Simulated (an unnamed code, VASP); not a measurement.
# How long does r²SCAN take for Nb12?

The system is an interface cell of composition Nb12. A relaxation of the atoms and part of the cell at the r²SCAN level (12 atoms, 12×12×5 k mesh) took 14 min in the unnamed code, on 4 threads of an AMD EPYC 7R43 (Zen 3).

Starting cell: 12 atoms, edges of 3.305, 5.480 and 13.026 Å, angles of 90°, 90° and 107.5°. Relaxation of the atoms and part of the cell, computed with the unnamed code. Settings: plane waves to 500 eV with PAW (an earlier set); a 12×12×5 k mesh; no spin polarisation. r²SCAN took 14 min on 4 threads of an AMD EPYC 7R43 (Zen 3). Result: no gap.

Another structure of this composition: 12 atoms, edges of 3.311, 5.491 and 13.051 Å, angles of 90°, 90° and 107.5°. Single point with forces, stress and fields on a grid, run with VASP 6.6.1. Settings: plane waves to 400 eV with PAW (Nb_sv); a 12×12×5 k mesh; no spin polarisation; PBE. Result: no gap, largest force 1.721 eV/Å.

The forces show that the atoms are well away from equilibrium.

The r²SCAN run was launched with `dft run input.yaml --threads 4 --pin off --max-ram 10240MiB --backend cpu --events-out ev --progress --plain --runs-dir out`.

Each time is the wall time of a single run on a shared host, where other jobs can slow it. The times of the unnamed code are those of a development build of December 2026. Results belong to these settings; their convergence is not shown here.
